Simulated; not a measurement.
# What HF and r²SCAN cost for CHBrFSn

CHBrFSn has 5 atoms, and is taken here with a charge of −1 and with spin multiplicity 1. A run at the r²SCAN-D4/def2-SVPD level (124 basis functions) took 2.8 s, on 2 threads of an Intel Xeon Platinum 8375C (Ice Lake). Every run below took under ten seconds.

Neighbour distances include: Sn–Br 2.78 Å, Sn–F 2.22 Å, Sn–C 2.22 Å, C–Br 2.20 Å. Single points, computed with an electronic-structure code. Each run used 2 threads of an Intel Xeon Platinum 8375C (Ice Lake).

| Method | Basis | Energy (hartree) | HOMO–LUMO gap (eV) | Wall time | Notes |
| --- | --- | --- | --- | --- | --- |
| r²SCAN-D4 | def2-SVPD (124 functions) | −2926.62785 | 1.95 | 2.8 s | no search from other starts; core potential |
| HF | STO-3G (56 functions) | −8643.72130 | – | 0.93 s |  |

No cost ratio is given, since the runs differ in settings.

The r²SCAN-D4/def2-SVPD run was launched with `dft run input.yaml --threads 2 --pin off --max-ram 4350MiB --events-out events.jsonl --progress --plain --runs-dir runs`.

Each time is the wall time of a single run on a host shared with other jobs, which makes it rough. The program was a development build of December 2026, and later builds may differ in speed. Unless noted, its times include a search for a lower state from other starts. The results hold for the settings shown, and need not be converged.
